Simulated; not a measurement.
# The cost of calculations on C6H8Si

C6H8Si (SMILES C#CC(=C)C=C[SiH3]) has 15 atoms, and is taken here as neutral and with spin multiplicity 1. A run at the r²SCAN-D4/def2-SVP level (142 basis functions) needed 1.3 s, on 2 threads of an Intel Xeon 6975P-C (Granite Rapids). Every run below took under ten seconds.

Neighbour distances: Si–C 1.88 Å, C–C 1.20 to 1.45 Å, Si–H 1.46 to 1.47 Å, C–H 1.05 to 1.09 Å. Single points, run with an electronic-structure code. Each one ran with 2 threads of an Intel Xeon 6975P-C (Granite Rapids).
- r²SCAN-D4 (def2-SVP, 142 functions; no search from other starts): 1.3 s; energy −522.38648 hartree, HOMO–LUMO gap 3.73 eV
- HF (STO-3G, 47 functions): 0.22 s; energy −514.52416 hartree

No ratio is drawn from the two times, since the runs differ in settings.

The r²SCAN-D4/def2-SVP run was launched with `dft run input.yaml --threads 2 --pin off --max-ram 5220MiB --events-out events.jsonl --progress --plain --runs-dir runs`.

Each time is the wall time of a single run on a host shared with other jobs, which makes it rough. The program was a development build of December 2026, and later builds may differ in speed. Unless noted, its times include a search for a lower state from other starts. The results hold for the settings shown, and need not be converged.
